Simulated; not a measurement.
The cost of calculations on CH8FNSi2

CH8FNSi2 (SMILES CN[SiH](F)[SiH3]) has 13 atoms, and is taken here as neutral and with spin multiplicity 1. A run at the CCSD(T)/def2-SVP level (118 basis functions) finished in 17 s, on 2 threads of an Intel Xeon at 2.7 GHz. Every run below took under five minutes.

Neighbour distances include: Si–Si 2.35 Å, Si–F 1.64 Å, Si–N 1.72 Å, C–N 1.46 Å. Single points, computed with an electronic-structure code. Hardware for each run: 2 threads of an Intel Xeon at 2.7 GHz.

Method   Basis                       Energy (hartree)  Correlation energy (hartree)  Wall time  Notes
MP2      def2-TZVPP (289 functions)  −775.35756        −0.88794                      13 s       13 frozen orbitals
CCSD(T)  def2-SVP (118 functions)    −774.79675        −0.77741                      17 s       13 frozen orbitals

No cost ratio is given, since the runs differ in settings.

Neighbour distances at the start include: Si–Si 2.35 Å, Si–F 1.66 Å, Si–N 1.71 Å, C–N 1.43 Å. Geometry optimisation, computed with an electronic-structure code. Settings: def2-SVP (118 functions); unrestricted. PBE0 took 1.8 min on 4 threads of an Arm Neoverse N1. Result: energy −775.78114 hartree, dipole 2.17 D.

Another geometry was used too. Neighbour distances include: Si–Si 2.29 Å, Si–F 1.62 Å, Si–N 1.72 Å, C–N 1.45 Å. Single point, run with an electronic-structure code. Settings: def2-SVP (118 functions); no search from other starts. r²SCAN-D4 took 2.8 s on 2 threads of an Intel Xeon at 2.7 GHz. Result: energy −776.07416 hartree.

The CCSD(T)/def2-SVP run was launched with:
    dft run input.yaml --threads 2 --pin off --max-ram 4350MiB --events-out events.jsonl --progress --plain --runs-dir runs

Times are wall-clock times, each measured once on a shared host, where other jobs can slow it. The times of the program are those of a development build of December 2026. Unless noted, its times include a search for a lower state from other starts. Results belong to these settings; their convergence is not shown here.
